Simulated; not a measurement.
# The cost of calculations on ZnNH3Cl2

ZnNH3Cl2 has 7 atoms, and is taken here as neutral and with spin multiplicity 1. A geometry optimisation at the PBE0/def2-SVP level (96 basis functions) took 26 s, on 2 threads of an Arm Neoverse V2.

Neighbour distances at the start: Zn–Cl 2.10 to 2.21 Å, N–H 1.02 to 1.04 Å. No bond of normal length joins ZnCl2 and NH3, which come within 2.58 Å. Geometry optimisation, computed with an electronic-structure code. Settings: def2-SVP (96 functions). PBE0 took 26 s on 2 threads of an Arm Neoverse V2. Result: energy −2755.29152 hartree, dipole 6.47 D.

Neighbour distances at the start: Zn–Cl 2.11 to 2.21 Å, N–H 1.03 to 1.05 Å. No bond of normal length joins ZnCl2 and NH3, which come within 2.58 Å. Geometry optimisation, computed with an electronic-structure code. Settings: def2-SVP (96 functions). PBE took 20 s on 2 threads of an Arm Neoverse V2. Result: energy −2755.17351 hartree, dipole 6.23 D.

The PBE0 run was launched with `dft run input.yaml --threads 2 --pin off --max-ram 3072MiB --backend cpu --events-out ev --progress --plain --runs-dir out`.

Times are wall-clock times, each measured once on a host shared with other jobs, which makes it rough. The times of the program are those of a development build of December 2026. Unless noted, its times include a search for a lower state from other starts. The results hold for the settings shown, and need not be converged.
